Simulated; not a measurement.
The cost of calculations on HoO2

The system is a crystal of composition HoO2. A run at the HSE06 level (6 atoms, 6×6×4 k mesh) took 12 min, on 1 thread of an Intel Xeon 6975P-C (Granite Rapids).

Cell: 6 atoms, space group C2/m, edges of 3.866, 3.866 and 6.168 Å, angles of 95.3°, 95.3° and 57°, 12.82 Å³ per atom. Single points, computed with an electronic-structure code. Settings: plane waves to 690 eV with PAW (another set); no spin polarisation. Each run used 1 thread of an Intel Xeon 6975P-C (Granite Rapids).

Method  k mesh  Gap (eV)  Pressure (GPa)  Largest force (eV/Å)  Wall time  Notes
PBE     8×8×4   3.77      –               –                     8.6 s      started from an earlier run; also analysis of states
HSE06   6×6×4   5.84      −3.4            0.928                 12 min     also forces, stress, DOS and populations

No ratio is drawn from the two times, since the runs differ in settings. The forces show that the atoms are well away from equilibrium.

The HSE06 run was launched with:
    dft run input.yaml --threads 1 --pin off --max-ram 2816MiB --backend cpu --events-out ev --progress --plain --runs-dir out

Times are wall-clock times, each measured once on a host shared with other jobs, which makes it rough. The program was a development build of December 2026, and later builds may differ in speed. Gaps are read on the k mesh, which can miss the band edges. Results belong to these settings; their convergence is not shown here.
